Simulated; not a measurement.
# Co2Pt: results and run times by method

Co2Pt has 3 atoms, and is taken here as neutral and with spin multiplicity 1. A run at the B2PLYP/def2-TZVP level (130 basis functions) finished in 17 s, on 4 threads of an Arm Neoverse V1, building on an earlier run. Every run below took under a minute.

Neighbour distances: Co–Pt 2.33 Å, Co–Co 2.09 Å. Single points, computed with an electronic-structure code. Settings: def2-TZVP (130 functions); no search from other starts; core potential; started from an earlier run. Each one ran with 4 threads of an Arm Neoverse V1.

| Method | Energy (hartree) | HOMO–LUMO gap (eV) | Wall time | Notes |
| --- | --- | --- | --- | --- |
| PBE-D4 | −2884.44073 | – | 4.1 s |  |
| r²SCAN-D4 | −2884.82510 | 0.37 | 6.5 s |  |
| HSE06-D4 | −2884.25247 | 1.74 | 4.6 s |  |
| LC-ωPBE | −2884.31756 | 7.23 | 7.0 s |  |
| r²SCANh-D4 | −2884.71675 | 1.39 | 12 s |  |
| B2PLYP | −2884.10687 | – | 17 s | 10 frozen orbitals |

No ratio to PBE-D4 is drawn for the higher levels, because of a start from an earlier run.

The B2PLYP run was launched with `dft run in.yaml --threads 4 --pin off --events-out ev --progress --plain --max-ram 3916MiB`.

Times are wall-clock times, each measured once on a shared host, where other jobs can slow it. The program was a development build of December 2026, and later builds may differ in speed. The results hold for the settings shown, and need not be converged.
